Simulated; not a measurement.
# Timings for C4H5GeNSe: r²SCAN, CCSD(T) and more

C4H5GeNSe (SMILES N#CC1=[C]([GeH3])C[Se]1) has 12 atoms, and is taken here as neutral and with spin multiplicity 1. A run at the CCSD(T)/def2-SVP level (159 basis functions) took 71 s, on 4 threads of an Arm Neoverse V2.

Neighbour distances include: C–Se 1.94 to 2.01 Å, Ge–C 1.95 Å, C–N 1.16 Å, C–C 1.36 to 1.51 Å. Single points, run with an electronic-structure code. Hardware for each run: 4 threads of an Arm Neoverse V2.

| Method | Basis | Energy (hartree) | Correlation energy (hartree) | Wall time | Notes |
| --- | --- | --- | --- | --- | --- |
| MP2 | def2-TZVPP (321 functions) | −4685.39335 | −1.34826 | 14 s | 23 frozen orbitals |
| CCSD(T) | def2-SVP (159 functions) | −4684.46268 | −1.21626 | 71 s | 23 frozen orbitals |

No cost ratio is given, since the runs differ in settings.

Another geometry was used too. Neighbour distances include: C–Se 1.94 to 2.00 Å, Ge–C 1.94 Å, C–N 1.15 Å, C–C 1.35 to 1.50 Å. Single point, computed with an electronic-structure code. Settings: def2-SVP (159 functions); no search from other starts. r²SCAN-D4 took 2.8 s on 4 threads of an Arm Neoverse V2. Result: energy −4687.82392 hartree.

The CCSD(T)/def2-SVP run was launched with `dft run input.yaml --threads 4 --pin off --max-ram 7830MiB --events-out events.jsonl --progress --plain --runs-dir runs`.

Each time is the wall time of a single run on a shared host, where other jobs can slow it. The program was a development build of December 2026, and later builds may differ in speed. Unless noted, its times include a search for a lower state from other starts. The results hold for the settings shown, and need not be converged.
